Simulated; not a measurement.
# What LDA and CCSD(T) cost for CH8AlNOSi

CH8AlNOSi (SMILES [CH3][Al]([NH2])[O][SiH3]) has 13 atoms, and is taken here as neutral and with spin multiplicity 1. A run at the CCSD(T)/def2-TZVPP level (289 basis functions) finished in 3.0 min, on 4 threads of an Arm Neoverse V2.

Neighbour distances include: Si–O 1.62 Å, Al–O 1.69 Å, Al–N 1.76 Å, Al–C 1.94 Å. Single points, run with an electronic-structure code. Hardware for each run: 4 threads of an Arm Neoverse V2.

| Method | Basis | Energy (hartree) | Correlation energy (hartree) | HOMO–LUMO gap (eV) | Dipole (D) | Wall time | Notes |
| --- | --- | --- | --- | --- | --- | --- | --- |
| LDA | def2-TZVPP (289 functions) | −701.43853 | – | 5.06 | – | 1.2 s |  |
| BLYP-D4 | def2-TZVPP (289 functions) | −705.02088 | – | 5.02 | – | 2.1 s |  |
| B97M-V | def2-TZVPP (289 functions) | −704.89999 | – | 5.52 | – | 8.5 s |  |
| r²SCAN-D4 | def2-TZVPP (289 functions) | −704.91775 | – | 5.86 | 1.68 | 4.6 s | also forces |
| HSE06-D4 | def2-TZVPP (289 functions) | −704.60820 | – | 6.51 | – | 3.2 s |  |
| PBE0-D4 | def2-TZVPP (289 functions) | −704.63064 | – | 7.29 | – | 2.8 s |  |
| r²SCAN0-D4 | def2-TZVPP (289 functions) | −704.88946 | – | 7.79 | – | 4.6 s |  |
| B2PLYP | def2-TZVPP (289 functions) | −704.69713 | – | – | – | 5.5 s | 13 frozen orbitals |
| MP2 | def2-QZVPP (551 functions) | −703.86697 | −0.89295 | – | – | 21 s | 13 frozen orbitals |
| RPA@PBE | def2-TZVPP (289 functions) | −704.28393 | −1.39630 | – | – | 6.0 s | 13 frozen orbitals |
| CCSD(T) | def2-TZVPP (289 functions) | −703.85791 | −0.90978 | – | – | 3.0 min | 13 frozen orbitals |

On like hardware and at like settings, B2PLYP/def2-TZVPP took about 4.6 times as long as LDA/def2-TZVPP, RPA@PBE/def2-TZVPP about 5.0 times and CCSD(T)/def2-TZVPP about 150 times. No ratio to LDA/def2-TZVPP is drawn for r²SCAN-D4/def2-TZVPP or MP2/def2-QZVPP, since the runs differ in settings.

The CCSD(T)/def2-TZVPP run was launched with `dft run in.yaml --threads 4 --pin off --events-out ev --progress --plain --max-ram 10444MiB`.

Times are wall-clock times, each measured once on a host shared with other jobs, which makes it rough. The program was a development build of December 2026, and later builds may differ in speed. Unless noted, its times include a search for a lower state from other starts. The results hold for the settings shown, and need not be converged.
